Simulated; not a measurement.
# What HF and r²SCAN cost for C3H5FO3

C3H5FO3 (SMILES FC1OCOCO1) has 12 atoms, and is taken here as neutral and with spin multiplicity 1. A run at the r²SCAN-D4/def2-SVP level (123 basis functions) took 2.0 s, on 2 threads of an Intel Xeon. Every run below took under ten seconds.

Neighbour distances: C–F 1.38 Å, C–O 1.36 to 1.42 Å, C–H 1.09 to 1.11 Å. Single points, computed with an electronic-structure code. Each run used 2 threads of an Intel Xeon.

| Method | Basis | Energy (hartree) | Wall time | Notes |
| --- | --- | --- | --- | --- |
| r²SCAN-D4 | def2-SVP (123 functions) | −442.26269 | 2.0 s | no search from other starts |
| HF | STO-3G (40 functions) | −434.70807 | 0.29 s |  |

No ratio is drawn from the two times, since the runs differ in settings.

The r²SCAN-D4/def2-SVP run was launched with `dft run input.yaml --threads 2 --pin off --max-ram 4350MiB --events-out events.jsonl --progress --plain --runs-dir runs`.

Each time is the wall time of a single run on a host shared with other jobs, which makes it rough. The program was a development build of December 2026, and later builds may differ in speed. Unless noted, its times include a search for a lower state from other starts. Results belong to these settings; their convergence is not shown here.
